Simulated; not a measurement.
BSi2H7O2 at 11 levels of theory: results, times and hardware

BSi2H7O2 has 12 atoms, and is taken here as neutral and with spin multiplicity 1. A run at the CCSD(T)/def2-TZVPP level (275 basis functions) finished in 3.9 min, on 4 threads of an Arm Neoverse V1. Every run below took under five minutes.

Neighbour distances include: Si–O 1.62 to 1.69 Å, B–Si 1.88 to 1.98 Å, Si–H 1.49 Å, O–H 0.96 to 0.98 Å. Single points, computed with an electronic-structure code. Hardware for each run: 4 threads of an Arm Neoverse V1.

Method      Basis                       Energy (hartree)  Correlation energy (hartree)  HOMO–LUMO gap (eV)  Dipole (D)  Wall time  Notes
BLYP-D4     def2-TZVPP (275 functions)  −758.62059        –                             4.09                –           3.0 s
revPBE-D4   def2-TZVPP (275 functions)  −758.50018        –                             4.11                –           2.9 s
B97M-V      def2-TZVPP (275 functions)  −758.47426        –                             4.58                –           11 s
r²SCAN-D4   def2-TZVPP (275 functions)  −758.51186        –                             4.52                1.34        7.0 s      also forces
HSE06-D4    def2-TZVPP (275 functions)  −758.19445        –                             5.26                –           4.5 s
PBE0-D4     def2-TZVPP (275 functions)  −758.21737        –                             6.03                –           6.0 s
r²SCAN0-D4  def2-TZVPP (275 functions)  −758.48012        –                             6.31                –           7.5 s
B2PLYP      def2-TZVPP (275 functions)  −758.28318        –                             –                   –           7.5 s      13 frozen orbitals
MP2         def2-QZVPP (521 functions)  −757.44370        −0.91761                      –                   –           34 s       13 frozen orbitals
RPA@PBE     def2-TZVPP (275 functions)  −757.85696        −1.42584                      –                   –           7.5 s      13 frozen orbitals
CCSD(T)     def2-TZVPP (275 functions)  −757.43158        −0.93207                      –                   –           3.9 min    13 frozen orbitals

With matching settings and hardware, B2PLYP/def2-TZVPP took about 2.5 times as long as BLYP-D4/def2-TZVPP, RPA@PBE/def2-TZVPP about 2.5 times and CCSD(T)/def2-TZVPP about 78 times. No ratio to BLYP-D4/def2-TZVPP is drawn for r²SCAN-D4/def2-TZVPP or MP2/def2-QZVPP, since the runs differ in settings.

The CCSD(T)/def2-TZVPP run was launched with:
    dft run in.yaml --threads 4 --pin off --events-out ev --progress --plain --max-ram 10444MiB

Times are wall-clock times, each measured once on a shared host, where other jobs can slow it. The program was a development build of December 2026, and later builds may differ in speed. Unless noted, its times include a search for a lower state from other starts. The results hold for the settings shown, and need not be converged.
